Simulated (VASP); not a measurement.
# PmSe: results and run times by method

The system is a crystal of composition PmSe. A run at the r²SCAN+U level (2 atoms, 6×6×5 k mesh) needed 5.4 min in VASP, with 1 MPI rank on an AMD EPYC (Zen 5). Every run below took under ten minutes.

Cell: 2 atoms, space group P-6m2, edges of 3.928, 3.928 and 3.834 Å, angles of 90°, 90° and 120°, 25.62 Å³ per atom. Single points with forces, stress and populations, run with VASP 6.6.1. Settings: spin-polarised.

| Method | Basis | k mesh | Gap (eV) | Pressure (GPa) | Net moment (μB) | Wall time | Hardware | Notes |
| --- | --- | --- | --- | --- | --- | --- | --- | --- |
| PBE | PAW (Pm, Se), 600 eV | 8×8×7 | none | 6.0 | 4.97 | 1.9 min | 1 MPI rank, Intel Xeon (Emerald Rapids) |  |
| r²SCAN+U | PAW (Pm, Se), 800 eV | 6×6×5 | none | 4.7 | 4.97 | 5.4 min | 1 MPI rank, AMD EPYC (Zen 5) | U = 3 eV on Pm; also fields on a grid |

No cost ratio is given, since the runs differ in hardware and settings. The time of r²SCAN+U includes a first step with PBE, which took 1.7 min.

Each step of the r²SCAN+U run was launched with `mpirun -np 1 vasp_std > vasp.out`.

Each time is the wall time of a single run on a host shared with other jobs, which makes it rough. Some runs may not have reached the lowest state. The results hold for the settings shown, and need not be converged.
